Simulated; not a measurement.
What PBE and r²SCAN cost for MnGe2TeO3

The system is a crystal of composition MnGe2TeO3. A run at the r²SCAN level (7 atoms, 6×6×6 k mesh) finished in 2.5 min, on 1 thread of an Arm Neoverse V2. Every run below took under five minutes.

Cell: 7 atoms, space group P6mm, edges of 5.327, 5.327 and 5.557 Å, angles of 90°, 90° and 120°, 19.51 Å³ per atom. Single points with forces, stress and populations, run with an electronic-structure code. Settings: spin-polarised. Each one ran with 1 thread of an Arm Neoverse V2.

Method  Basis        k mesh  Gap (eV)  Pressure (GPa)  Largest force (eV/Å)  Net moment (μB)  Wall time
PBE     PAW, 420 eV  6×6×4   none      0.0             0.006                 4.79             50 s
r²SCAN  PAW, 500 eV  6×6×6   none      −2.9            0.816                 4.74             2.5 min

No cost ratio is given, since the runs differ in settings.

The r²SCAN run was launched with:
    dft run input.yaml --threads 1 --pin off --max-ram 2560MiB --backend cpu --events-out ev --progress --plain --runs-dir out

Times are wall-clock times, each measured once on a host shared with other jobs, which makes it rough. The program was a development build of December 2026, and later builds may differ in speed. With spin, its times can include a search for a lower state. Some runs may not have reached the lowest state. The results hold for the settings shown, and need not be converged.
